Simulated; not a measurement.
# Si20H26: results and run times by method

Si20H26 has 46 atoms, and is taken here with a charge of +1 and with spin multiplicity 2. A run at the B2PLYP/def2-SVP level (490 basis functions) took 13 s, on one NVIDIA H100 GPU and 2 threads of an AMD EPYC 7R13 (Zen 3), building on an earlier run. Every run below took under a minute.

Neighbour distances: Si–Si 2.35 to 2.39 Å, Si–H 1.51 Å. Single points, computed with an electronic-structure code. Settings: def2-SVP (490 functions); unrestricted; no search from other starts; density fitting. Hardware for each run: one NVIDIA H100 GPU and 2 threads of an AMD EPYC 7R13 (Zen 3).

| Method | Energy (hartree) | Wall time | Notes |
| --- | --- | --- | --- |
| PBE-D4 | −5800.75948 | 9.5 s | started from an earlier run |
| r²SCAN-D4 | −5803.18903 | 13 s | started from an earlier run |
| CAM-B3LYP-D4 | −5803.70663 | 15 s | started from an earlier run |
| PBE0-D4 | −5801.33528 | 14 s |  |
| B2PLYP | −5800.98823 | 13 s | 100 frozen orbitals; started from an earlier run |

No ratio to PBE-D4 is drawn for the higher levels, because of different settings or a start from an earlier run.

The B2PLYP run was launched with `dft run in.yaml --threads 2 --pin off --events-out ev --progress --plain --max-ram 32768MiB --backend cuda --devices 0, --max-vram 18GiB`.

Each time is the wall time of a single run on a shared host, where other jobs can slow it. Other jobs may have used the GPU too. The times of the program are those of a development build of December 2026. Results belong to these settings; their convergence is not shown here.
